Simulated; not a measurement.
How long does CCSD(T) take for C3H6OSSi?

C3H6OSSi (SMILES C1=CS[SiH2]OC1) has 12 atoms, and is taken here as neutral and with spin multiplicity 1. A run at the CCSD(T)/def2-SVP level (122 basis functions) finished in 9.9 s, on 2 threads of an Intel Xeon. Every run below took under a minute.

Neighbour distances include: Si–S 2.14 Å, C–S 1.78 Å, Si–O 1.66 Å, C–O 1.40 Å. Single points, run with an electronic-structure code. Hardware for each run: 2 threads of an Intel Xeon.

Method   Basis                       Energy (hartree)  Correlation energy (hartree)  HOMO–LUMO gap (eV)  Dipole (D)  Wall time  Notes
PBE0     def2-SVPD (182 functions)   −880.04634        –                             6.26                1.73        7.2 s      also forces
MP2      def2-TZVPP (292 functions)  −879.56982        −1.00852                      –                   –           13 s       14 frozen orbitals
CCSD(T)  def2-SVP (122 functions)    −878.97917        −0.88731                      –                   –           9.9 s      14 frozen orbitals

No ratio to PBE0/def2-SVPD is drawn for MP2/def2-TZVPP or CCSD(T)/def2-SVP, since the runs differ in settings.

Another geometry was used too. Neighbour distances include: Si–S 2.16 Å, C–S 1.75 Å, Si–O 1.61 Å, C–O 1.40 Å. Single point, computed with an electronic-structure code. Settings: def2-SVP (122 functions); no search from other starts. r²SCAN-D4 took 2.0 s on 2 threads of an Intel Xeon. Result: energy −880.34162 hartree.

The CCSD(T)/def2-SVP run was launched with:
    dft run input.yaml --threads 2 --pin off --max-ram 4350MiB --events-out events.jsonl --progress --plain --runs-dir runs

Each time is the wall time of a single run on a host shared with other jobs, which makes it rough. The program was a development build of December 2026, and later builds may differ in speed. Unless noted, its times include a search for a lower state from other starts. Results belong to these settings; their convergence is not shown here.
